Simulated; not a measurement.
# NiSiO4: results and run times by method

The system is a crystal of composition NiSiO4. A run at the r²SCAN level (6 atoms, 12×12×4 k mesh) took 18 s, on 1 thread of an Arm Neoverse V2, building on an earlier run. Every run below took under five minutes.

Cell: 6 atoms, space group P-3m1, edges of 2.738, 2.738 and 9.774 Å, angles of 90°, 90° and 120°, 10.58 Å³ per atom. Single points, computed with an electronic-structure code. Settings: a 12×12×4 k mesh; no spin polarisation. Hardware for each run: 1 thread of an Arm Neoverse V2.

| Method | Basis | Gap (eV) | Pressure (GPa) | Wall time | Notes |
| --- | --- | --- | --- | --- | --- |
| PBE-D3(BJ) | PAW, 420 eV | 1.40 | 0.0 | 75 s | also forces, stress, bands on a path, DOS, Bader charges, populations and fields on a grid |
| r²SCAN | PAW, 500 eV | 1.83 | – | 18 s | started from an earlier run; also analysis of states |

No ratio is drawn from the two times, since the runs differ in settings.

The r²SCAN run was launched with `dft run input.yaml --threads 1 --pin off --max-ram 2560MiB --backend cpu --events-out ev --progress --plain --runs-dir out`.

Each time is the wall time of a single run on a host shared with other jobs, which makes it rough. The times of the program are those of a development build of December 2026. Gaps are read on the k mesh, which can miss the band edges. Results belong to these settings; their convergence is not shown here.
